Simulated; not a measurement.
# What PBE and CCSD(T) cost for NHSe

NHSe has 3 atoms, and is taken here with a charge of +1 and with spin multiplicity 4, which need not be its ground state. A run at the CCSD(T)/def2-QZVPP level (176 basis functions) took 89 s, on 1 thread of an Arm Neoverse V1. Every run below took under five minutes.

Neighbour distances: N–Se 1.80 Å, Se–H 1.48 Å. Single points, computed with an electronic-structure code. Settings: def2-QZVPP (176 functions). Each run used 1 thread of an Arm Neoverse V1.

| Method | Energy (hartree) | Correlation energy (hartree) | Wall time | Notes |
| --- | --- | --- | --- | --- |
| BLYP | −2456.49309 | – | 10 s | unrestricted |
| PBE | −2456.03674 | – | 9.0 s | unrestricted |
| B97M-V | −2456.00933 | – | 36 s | unrestricted |
| r²SCAN | −2456.42089 | – | 20 s | unrestricted |
| HF | −2454.51885 | – | 21 s | unrestricted |
| B3LYP | −2456.49397 | – | 7.5 s | unrestricted |
| PBE0 | −2456.11317 | – | 7.5 s | unrestricted |
| ωB97M-V | −2456.30116 | – | 46 s | unrestricted |
| B2PLYP | −2456.00598 | – | 14 s | 15 frozen orbitals; unrestricted |
| CCSD(T) | −2454.82743 | −0.32149 | 89 s | 15 frozen orbitals; restricted open-shell |

No ratio to PBE is drawn for the higher levels, because of different settings or searches for a lower state.

The CCSD(T) run was launched with `dft run in.yaml --threads 1 --pin off --events-out ev --progress --plain --max-ram 2393MiB`.

Times are wall-clock times, each measured once on a shared host, where other jobs can slow it. The program was a development build of December 2026, and later builds may differ in speed. Unless noted, its times include a search for a lower state from other starts. Results belong to these settings; their convergence is not shown here.
